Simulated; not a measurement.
C4H8FNO at 2 levels of theory: results, times and hardware

C4H8FNO (SMILES CC(F)CC(N)=O) has 15 atoms, and is taken here as neutral and with spin multiplicity 3, which need not be its ground state. A run at the PBE0/def2-SVPD level (210 basis functions) finished in 19 s, on 4 threads of an Arm Neoverse V1. Every run below took under a minute.

Neighbour distances include: C–F 1.40 Å, C–O 1.21 Å, C–N 1.36 Å, C–C 1.51 to 1.52 Å. Single point, run with an electronic-structure code. Settings: def2-SVPD (210 functions); unrestricted. PBE0 took 19 s on 4 threads of an Arm Neoverse V1. Result: energy −386.21881 hartree.

Another geometry was used too. Neighbour distances include: C–F 1.39 Å, C–O 1.21 Å, C–N 1.35 Å, C–C 1.52 to 1.53 Å. Single point, computed with an electronic-structure code. Settings: def2-SVP (138 functions); unrestricted; no search from other starts. r²SCAN-D4 took 3.9 s on 4 threads of an Arm Neoverse V1. Result: energy −386.40277 hartree.

The PBE0/def2-SVPD run was launched with:
    dft run input.yaml --threads 4 --pin off --max-ram 7830MiB --events-out events.jsonl --progress --plain --runs-dir runs

Each time is the wall time of a single run on a shared host, where other jobs can slow it. The program was a development build of December 2026, and later builds may differ in speed. Unless noted, its times include a search for a lower state from other starts. The results hold for the settings shown, and need not be converged.
